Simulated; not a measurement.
# CH4FNOSi at 11 levels of theory: results, times and hardware

CH4FNOSi (SMILES N[Si]1(F)CO1) has 9 atoms, and is taken here as neutral and with spin multiplicity 1. A run at the CCSD(T)/def2-TZVPP level (222 basis functions) took 50 s, on 2 threads of an Intel Xeon 6975P-C (Granite Rapids). Every run below took under a minute.

Neighbour distances include: Si–F 1.59 Å, Si–O 1.62 Å, Si–N 1.68 Å, Si–C 1.79 Å. Single points, computed with an electronic-structure code. Each run used 2 threads of an Intel Xeon 6975P-C (Granite Rapids).

| Method | Basis | Energy (hartree) | Correlation energy (hartree) | HOMO–LUMO gap (eV) | Dipole (D) | Wall time | Notes |
| --- | --- | --- | --- | --- | --- | --- | --- |
| BLYP-D4 | def2-TZVPP (222 functions) | −560.00530 | – | 5.40 | – | 1.6 s |  |
| revPBE-D4 | def2-TZVPP (222 functions) | −559.91376 | – | 5.53 | – | 1.4 s |  |
| B97M-V | def2-TZVPP (222 functions) | −559.90794 | – | 6.12 | – | 5.5 s |  |
| r²SCAN-D4 | def2-TZVPP (222 functions) | −559.89491 | – | 6.36 | 2.87 | 3.1 s | also forces |
| CAM-B3LYP-D4 | def2-TZVPP (222 functions) | −559.97146 | – | 10.08 | – | 2.5 s |  |
| HSE06-D4 | def2-TZVPP (222 functions) | −559.62478 | – | 7.03 | – | 2.2 s |  |
| PBE0-D4 | def2-TZVPP (222 functions) | −559.64388 | – | 7.81 | – | 1.9 s |  |
| PBE-QIDH | def2-TZVPP (222 functions) | −559.52140 | – | – | – | 3.9 s | 9 frozen orbitals |
| MP2 | def2-QZVPP (418 functions) | −559.18108 | −1.05393 | – | – | 15 s | 9 frozen orbitals |
| RPA@PBE | def2-TZVPP (222 functions) | −559.56054 | −1.51665 | – | – | 3.5 s | 9 frozen orbitals |
| CCSD(T) | def2-TZVPP (222 functions) | −559.13598 | −1.03154 | – | – | 50 s | 9 frozen orbitals |

At the same numerical settings on the same kind of machine, PBE-QIDH/def2-TZVPP took about 2.5 times as long as BLYP-D4/def2-TZVPP, RPA@PBE/def2-TZVPP about 2.3 times and CCSD(T)/def2-TZVPP about 32 times. No ratio to BLYP-D4/def2-TZVPP is drawn for r²SCAN-D4/def2-TZVPP or MP2/def2-QZVPP, since the runs differ in settings.

The CCSD(T)/def2-TZVPP run was launched with `dft run in.yaml --threads 2 --pin off --events-out ev --progress --plain --max-ram 4352MiB`.

Times are wall-clock times, each measured once on a host shared with other jobs, which makes it rough. The program was a development build of December 2026, and later builds may differ in speed. Unless noted, its times include a search for a lower state from other starts. The results hold for the settings shown, and need not be converged.
